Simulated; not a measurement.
# What PBE and PBE0 cost for Ti2Al4

Ti2Al4 has 6 atoms, and is taken here as neutral and with spin multiplicity 1. A run at the PBE0-D4/def2-TZVP level (238 basis functions) took 23 s, on 4 threads of an Arm Neoverse V1, building on an earlier run. Every run below took under a minute.

Neighbour distances: Ti–Ti 2.86 Å, Ti–Al 2.52 to 2.62 Å, Al–Al 2.68 to 2.69 Å. Single points, run with an electronic-structure code. Settings: def2-TZVP (238 functions); no search from other starts; started from an earlier run. Hardware for each run: 4 threads of an Arm Neoverse V1.

| Method | Energy (hartree) | HOMO–LUMO gap (eV) | Dipole (D) | Wall time | Notes |
| --- | --- | --- | --- | --- | --- |
| PBE-D4 | −2667.65136 | 0.27 | 4.08 | 7.0 s | also forces |
| r²SCAN-D4 | −2668.40186 | 0.33 | – | 15 s |  |
| HF | −2664.20017 | 5.21 | – | 39 s |  |
| LC-ωPBE | −2667.69967 | 5.73 | – | 36 s |  |
| PBE0-D4 | −2667.68558 | 1.62 | – | 23 s |  |

No ratio to PBE-D4 is drawn for r²SCAN-D4, LC-ωPBE or PBE0-D4, since the runs differ in settings.

The PBE0-D4 run was launched with `dft run in.yaml --threads 4 --pin off --events-out ev --progress --plain --max-ram 4787MiB`.

Times are wall-clock times, each measured once on a host shared with other jobs, which makes it rough. The times of the program are those of a development build of December 2026. Results belong to these settings; their convergence is not shown here.
